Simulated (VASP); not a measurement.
Timings for WS2F: PBE and r²SCAN

The system is a slab of composition WS2F. A run at the r²SCAN-D3(BJ) level (4 atoms, 9×9×1 k mesh) took 91 min in VASP, with 1 MPI rank on an Intel Xeon.

Cell: 4 atoms, edges of 3.169, 3.169 and 20.186 Å, angles of 90°, 90° and 120°. Single points with forces, stress and populations, run with VASP 6.6.1. Settings: a 9×9×1 k mesh; spin-polarised. Each run used 1 MPI rank on an Intel Xeon.

Method         Basis                     Gap (eV)  Largest force (eV/Å)  Net moment (μB)  Wall time
PBE-D3(BJ)     PAW (F, S, W_sv), 520 eV  none      0.688                 0.06             13 min
r²SCAN-D3(BJ)  PAW (F, S, W_sv), 580 eV  none      0.457                 0.97             91 min

No ratio is drawn from the two times, since the runs differ in settings. The time of r²SCAN-D3(BJ) includes a first step with PBE, which took 12 min.

Each step of the r²SCAN-D3(BJ) run was launched with:
    mpirun -np 1 vasp_std > vasp.out

Each time is the wall time of a single run on a shared host, where other jobs can slow it. The results hold for the settings shown, and need not be converged.
